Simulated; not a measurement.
# Sn3Ge5: results and run times by method

Sn3Ge5 has 8 atoms, and is taken here as neutral and with spin multiplicity 5, which need not be its ground state. A run at the MP2/def2-SVP level (238 basis functions) needed 58 s, on 4 threads of an Arm Neoverse V1, building on an earlier run.

Neighbour distances: Sn–Sn 3.05 Å, Sn–Ge 2.82 to 3.08 Å, Ge–Ge 2.61 to 2.80 Å. Single points, run with an electronic-structure code. Settings: unrestricted; no search from other starts. Each run used 4 threads of an Arm Neoverse V1.

| Method | Basis | Energy (hartree) | Correlation energy (hartree) | Wall time | Notes |
| --- | --- | --- | --- | --- | --- |
| PBE-D4 | def2-SVP (238 functions) | −11025.29928 | – | 14 s | core potential; started from an earlier run |
| r²SCAN-D4 | def2-SVP (238 functions) | −11027.03741 | – | 37 s | core potential; started from an earlier run |
| HF | STO-3G (171 functions) | −28148.62919 | – | 53 s |  |
| B3LYP-D4 | def2-SVP (238 functions) | −11027.25838 | – | 40 s | core potential; started from an earlier run |
| BHLYP-D4 | def2-SVP (238 functions) | −11026.48896 | – | 47 s | core potential; started from an earlier run |
| PBE0-D4 | def2-SVP (238 functions) | −11025.55164 | – | 40 s | core potential; started from an earlier run |
| MP2 | def2-SVP (238 functions) | −11017.10009 | −1.45908 | 58 s | 57 frozen orbitals; core potential; started from an earlier run |

No ratio to PBE-D4/def2-SVP is drawn for the higher levels, because of a start from an earlier run. ⟨S²⟩ of the unrestricted determinant reaches 6.18, against 6.00 for a pure spin state.

The MP2/def2-SVP run was launched with `dft run in.yaml --threads 4 --pin off --events-out ev --progress --plain --max-ram 6963MiB`.

Times are wall-clock times, each measured once on a shared host, where other jobs can slow it. The program was a development build of December 2026, and later builds may differ in speed. The results hold for the settings shown, and need not be converged.
